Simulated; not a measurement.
C4H7NSeSi: results and run times by method

C4H7NSeSi (SMILES N#CC=CC[SiH2][SeH]) has 14 atoms, and is taken here as neutral and with spin multiplicity 1. A run at the CCSD(T)/def2-SVP level (155 basis functions) finished in 48 s, on 4 threads of an Arm Neoverse V1. Every run below took under a minute.

Neighbour distances include: Si–Se 2.30 Å, Si–C 1.91 Å, C–N 1.16 Å, C–C 1.35 to 1.49 Å. Single points, computed with an electronic-structure code. Each run used 4 threads of an Arm Neoverse V1.

Method   Basis                       Energy (hartree)  Correlation energy (hartree)  Wall time  Notes
MP2      def2-TZVPP (343 functions)  −2900.09256       −1.22272                      13 s       19 frozen orbitals
CCSD(T)  def2-SVP (155 functions)    −2899.34190       −1.10941                      48 s       19 frozen orbitals

No cost ratio is given, since the runs differ in settings.

Another geometry was used too. Neighbour distances include: Si–Se 2.28 Å, Si–C 1.92 Å, C–N 1.15 Å, C–C 1.34 to 1.47 Å. Single point, run with an electronic-structure code. Settings: def2-SVP (155 functions); no search from other starts. r²SCAN-D4 took 2.5 s on 4 threads of an Arm Neoverse V1. Result: energy −2901.73039 hartree.

The CCSD(T)/def2-SVP run was launched with:
    dft run input.yaml --threads 4 --pin off --max-ram 7830MiB --events-out events.jsonl --progress --plain --runs-dir runs

Times are wall-clock times, each measured once on a shared host, where other jobs can slow it. The program was a development build of December 2026, and later builds may differ in speed. Unless noted, its times include a search for a lower state from other starts. The results hold for the settings shown, and need not be converged.
